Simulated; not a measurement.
How long does RPA@PBE take for Ag4O?

Ag4O has 5 atoms, and is taken here with a charge of −1 and with spin multiplicity 2. A run at the RPA@PBE/def2-TZVPD level (200 basis functions) took 18 s, on 4 threads of an Arm Neoverse V2, building on an earlier run. Every run below took under a minute.

Neighbour distances: Ag–Ag 2.70 to 2.87 Å, Ag–O 2.07 to 2.08 Å. Single points, run with an electronic-structure code. Settings: def2-TZVPD (200 functions); unrestricted; no search from other starts; core potential; started from an earlier run. Each run used 4 threads of an Arm Neoverse V2.

Method        Energy (hartree)  Correlation energy (hartree)  Wall time  Notes
LDA           −661.80881        –                             3.0 s
PBE-D4        −663.32213        –                             7.0 s      also forces
r²SCAN-D4     −663.49298        –                             18 s
BHLYP-D4      −662.86501        –                             29 s
CAM-B3LYP-D4  −663.14643        –                             19 s
PBE0-D4       −663.20729        –                             13 s
MP2           −661.55909        −2.19711                      15 s       1 frozen orbital
RPA@PBE       −662.19460        −2.98583                      18 s       1 frozen orbital

No ratio to PBE-D4 is drawn for the higher levels, since the runs differ in settings. ⟨S²⟩ of the unrestricted determinant reaches 1.29, against 0.75 for a pure spin state.

The RPA@PBE run was launched with:
    dft run in.yaml --threads 4 --pin off --events-out ev --progress --plain --max-ram 4787MiB

Times are wall-clock times, each measured once on a shared host, where other jobs can slow it. The times of the program are those of a development build of December 2026. Results belong to these settings; their convergence is not shown here.
